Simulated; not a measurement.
# AlBSiH3F at 6 levels of theory: results, times and hardware

AlBSiH3F (SMILES [F][Al]1[BH][SiH2]1) has 7 atoms, and is taken here as neutral and with spin multiplicity 1. A run at the CCSD(T)/def2-TZVPP level (188 basis functions) finished in 41 s, on 2 threads of an Arm Neoverse V1. Every run below took under a minute.

Neighbour distances include: Al–Si 2.44 Å, Al–F 1.64 Å, B–Si 1.86 Å, Al–B 1.99 Å. Single points, run with an electronic-structure code. Settings: def2-TZVPP (188 functions). Each one ran with 2 threads of an Arm Neoverse V1.
- PBE-D4: 2.4 s; energy −658.07737 hartree
- r²SCAN-D4: 4.8 s; energy −658.38504 hartree
- B3LYP-D4: 2.9 s; energy −658.54815 hartree
- PBE0-D4: 3.3 s; energy −658.12923 hartree, HOMO–LUMO gap 4.98 eV
- ωB97M-V: 11 s; energy −658.41272 hartree
- CCSD(T) (12 frozen orbitals): 41 s; energy −657.38835 hartree, correlation energy −0.61203 hartree

With matching settings and hardware, r²SCAN-D4 took about 2.0 times as long as PBE-D4, ωB97M-V about 4.7 times and CCSD(T) about 17 times.

The CCSD(T) run was launched with `dft run in.yaml --threads 2 --pin off --events-out ev --progress --plain --max-ram 4352MiB`.

Each time is the wall time of a single run on a shared host, where other jobs can slow it. The program was a development build of December 2026, and later builds may differ in speed. Unless noted, its times include a search for a lower state from other starts. Results belong to these settings; their convergence is not shown here.
